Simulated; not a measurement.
# How long does r²SCAN take for CH3CuSi?

CH3CuSi has 6 atoms, and is taken here as neutral and with spin multiplicity 1. A run at the r²SCAN-D4/def2-SVP level (78 basis functions) finished in 1.7 s, on 2 threads of an Arm Neoverse V2.

Neighbour distances include: Cu–C 1.99 Å, Si–C 1.73 Å, Cu–H 1.53 Å, Si–H 1.45 Å. Single points, run with an electronic-structure code. Each one ran with 2 threads of an Arm Neoverse V2.
- r²SCAN-D4 (def2-SVP, 78 functions; no search from other starts): 1.7 s; energy −1969.33285 hartree, HOMO–LUMO gap 0.84 eV
- HF (STO-3G, 35 functions): 1.5 s; energy −1944.77287 hartree

No cost ratio is given, since the runs differ in settings.

The r²SCAN-D4/def2-SVP run was launched with `dft run input.yaml --threads 2 --pin off --max-ram 4350MiB --events-out events.jsonl --progress --plain --runs-dir runs`.

Times are wall-clock times, each measured once on a host shared with other jobs, which makes it rough. The program was a development build of December 2026, and later builds may differ in speed. Unless noted, its times include a search for a lower state from other starts. The results hold for the settings shown, and need not be converged.
